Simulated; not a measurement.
# Ca27O26 at 2 levels of theory: results, times and hardware

The system is a supercell of composition Ca27O26. A run at the r²SCAN level (53 atoms, 2×2×2 k mesh) took 2.3 min, on 4 threads of an Intel Xeon Platinum 8488C (Sapphire Rapids). Every run below took under five minutes.

Starting cell: 53 atoms, edges of 10.210 Å, angles of 60°, 14.20 Å³ per atom. Relaxation of the atoms, run with an electronic-structure code. Further output: populations and field gradients. Settings: plane waves to 420 eV with PAW; a 2×2×2 k mesh; spin-polarised. PBE took 2.7 min on 4 threads of an Intel Xeon Platinum 8488C (Sapphire Rapids). Result: gap 0.71 eV.

Cell: 53 atoms, edges of 10.210 Å, angles of 60°, 14.20 Å³ per atom. Its atoms' positions may differ from those above. Single point with forces, stress, populations and field gradients, run with an electronic-structure code. Settings: plane waves to 500 eV with PAW; a 2×2×2 k mesh; spin-polarised. r²SCAN took 2.3 min on 4 threads of an Intel Xeon Platinum 8488C (Sapphire Rapids). Result: gap 0.98 eV, pressure −0.4 GPa, largest force 0.053 eV/Å.

The r²SCAN run was launched with `dft run input.yaml --threads 4 --pin off --max-ram 10240MiB --backend cpu --events-out ev --progress --plain --runs-dir out`.

Each time is the wall time of a single run on a host shared with other jobs, which makes it rough. The program was a development build of December 2026, and later builds may differ in speed. With spin, its times can include a search for a lower state. Gaps lie between the cell's highest filled and lowest empty level on the k mesh. Some runs may not have reached the lowest state. The results hold for the settings shown, and need not be converged.
